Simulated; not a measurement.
# The cost of calculations on C6H5FS2

C6H5FS2 (SMILES Fc1cc2c(s1)CSC2) has 14 atoms, and is taken here as neutral and with spin multiplicity 1. A run at the CCSD(T)/def2-SVP level (159 basis functions) needed 54 s, on 4 threads of an Arm Neoverse V1. Every run below took under a minute.

Neighbour distances: C–S 1.73 to 1.84 Å, C–F 1.32 Å, C–C 1.36 to 1.49 Å, C–H 1.09 to 1.10 Å. Single points, run with an electronic-structure code. Each one ran with 4 threads of an Arm Neoverse V1.

| Method | Basis | Energy (hartree) | Correlation energy (hartree) | Wall time | Notes |
| --- | --- | --- | --- | --- | --- |
| MP2 | def2-TZVPP (371 functions) | −1126.27969 | −1.54760 | 16 s | 17 frozen orbitals |
| CCSD(T) | def2-SVP (159 functions) | −1125.40728 | −1.33605 | 54 s | 17 frozen orbitals |

No cost ratio is given, since the runs differ in settings.

Another geometry was used too. Neighbour distances: C–S 1.73 to 1.84 Å, C–F 1.33 Å, C–C 1.35 to 1.49 Å, C–H 1.07 to 1.09 Å. Single point, run with an electronic-structure code. Settings: def2-SVP (159 functions); no search from other starts. r²SCAN-D4 took 3.3 s on 4 threads of an Arm Neoverse V1. Result: energy −1127.12741 hartree.

The CCSD(T)/def2-SVP run was launched with `dft run input.yaml --threads 4 --pin off --max-ram 7830MiB --events-out events.jsonl --progress --plain --runs-dir runs`.

Times are wall-clock times, each measured once on a shared host, where other jobs can slow it. The program was a development build of December 2026, and later builds may differ in speed. Unless noted, its times include a search for a lower state from other starts. The results hold for the settings shown, and need not be converged.
